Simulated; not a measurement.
# The cost of calculations on C2H6ClSi

C2H6ClSi (SMILES [SiH3]C[CH]Cl) has 10 atoms, and is taken here as neutral and with spin multiplicity 2. A run at the r²SCAN-D4/def2-SVP level (94 basis functions) needed 4.8 s, on 2 threads of an Intel Xeon at 2.5 GHz (Skylake/Cascade Lake). Every run below took under ten seconds.

Neighbour distances include: C–Cl 1.71 Å, Si–C 1.94 Å, C–C 1.46 Å, Si–H 1.46 Å. Single points, run with an electronic-structure code. Settings: unrestricted. Each one ran with 2 threads of an Intel Xeon at 2.5 GHz (Skylake/Cascade Lake).

| Method | Basis | Energy (hartree) | Wall time | Notes |
| --- | --- | --- | --- | --- |
| r²SCAN-D4 | def2-SVP (94 functions) | −829.05356 | 4.8 s | no search from other starts |
| HF | STO-3G (34 functions) | −818.44516 | 0.57 s |  |

No ratio is drawn from the two times, since the runs differ in settings.

The r²SCAN-D4/def2-SVP run was launched with `dft run input.yaml --threads 2 --pin off --max-ram 4350MiB --events-out events.jsonl --progress --plain --runs-dir runs`.

Times are wall-clock times, each measured once on a host shared with other jobs, which makes it rough. The times of the program are those of a development build of December 2026. Unless noted, its times include a search for a lower state from other starts. Results belong to these settings; their convergence is not shown here.
